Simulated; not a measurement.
# The cost of calculations on C36H14S14

C36H14S14 (SMILES Sc1cc2sc(-c3cc4sc(-c5cc6sc(-c7cc8sc(-c9cc%10sc(-c%11cc%12sc(S)cc%12s%11)cc%10s9)cc8s7)cc6s5)cc4s3)cc2s1) has 64 atoms, and is taken here as neutral and with spin multiplicity 3, which need not be its ground state. A run at the PBE0-D4/def2-SVP level (826 basis functions) took 72 s, on one NVIDIA H100 GPU and 5 threads of an AMD EPYC 7R13 (Zen 3). Every run below took under five minutes.

Neighbour distances: C–S 1.74 to 1.77 Å, C–C 1.39 to 1.44 Å, S–H 1.37 Å, C–H 1.10 Å. Single points, run with an electronic-structure code. Settings: def2-SVP (826 functions); unrestricted; no search from other starts; density fitting. Hardware for each run: one NVIDIA H100 GPU and 5 threads of an AMD EPYC 7R13 (Zen 3).

| Method | Energy (hartree) | Wall time | Notes |
| --- | --- | --- | --- |
| PBE-D4 | −6948.28490 | 47 s | started from an earlier run |
| PBE0-D4 | −6948.75466 | 72 s |  |

No ratio is drawn from the two times, since the runs differ in settings.

The PBE0-D4 run was launched with `dft run in.yaml --threads 5 --pin off --events-out ev --progress --plain --max-ram 66560MiB --backend cuda --devices 0, --max-vram 37GiB`.

Each time is the wall time of a single run on a host shared with other jobs, which makes it rough. Other jobs may have used the GPU too. The program was a development build of December 2026, and later builds may differ in speed. Results belong to these settings; their convergence is not shown here.
